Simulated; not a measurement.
C3H5Cl3Si at 3 levels of theory: results, times and hardware

C3H5Cl3Si (SMILES C=C(C)[Si](Cl)(Cl)Cl) has 12 atoms, and is taken here as neutral and with spin multiplicity 1. A run at the CCSD(T)/def2-SVP level (139 basis functions) finished in 35 s, on 2 threads of an Arm Neoverse V1. Every run below took under a minute.

Neighbour distances: Si–Cl 2.05 to 2.06 Å, Si–C 1.86 Å, C–C 1.34 to 1.50 Å, C–H 1.09 to 1.10 Å. Single points, computed with an electronic-structure code. Hardware for each run: 2 threads of an Arm Neoverse V1.

Method   Basis                       Energy (hartree)  Correlation energy (hartree)  Wall time  Notes
MP2      def2-TZVPP (331 functions)  −1785.37211       −1.17685                      20 s       23 frozen orbitals
CCSD(T)  def2-SVP (139 functions)    −1784.48175       −0.99403                      35 s       23 frozen orbitals

No cost ratio is given, since the runs differ in settings.

Another geometry was used too. Neighbour distances: Si–Cl 2.02 to 2.03 Å, Si–C 1.90 Å, C–C 1.33 to 1.50 Å, C–H 1.08 to 1.09 Å. Single point, run with an electronic-structure code. Settings: def2-SVP (139 functions); no search from other starts. r²SCAN-D4 took 3.9 s on 2 threads of an Arm Neoverse V1. Result: energy −1786.77861 hartree, HOMO–LUMO gap 5.66 eV.

The CCSD(T)/def2-SVP run was launched with:
    dft run input.yaml --threads 2 --pin off --max-ram 6090MiB --events-out events.jsonl --progress --plain --runs-dir runs

Each time is the wall time of a single run on a shared host, where other jobs can slow it. The times of the program are those of a development build of December 2026. Unless noted, its times include a search for a lower state from other starts. Results belong to these settings; their convergence is not shown here.
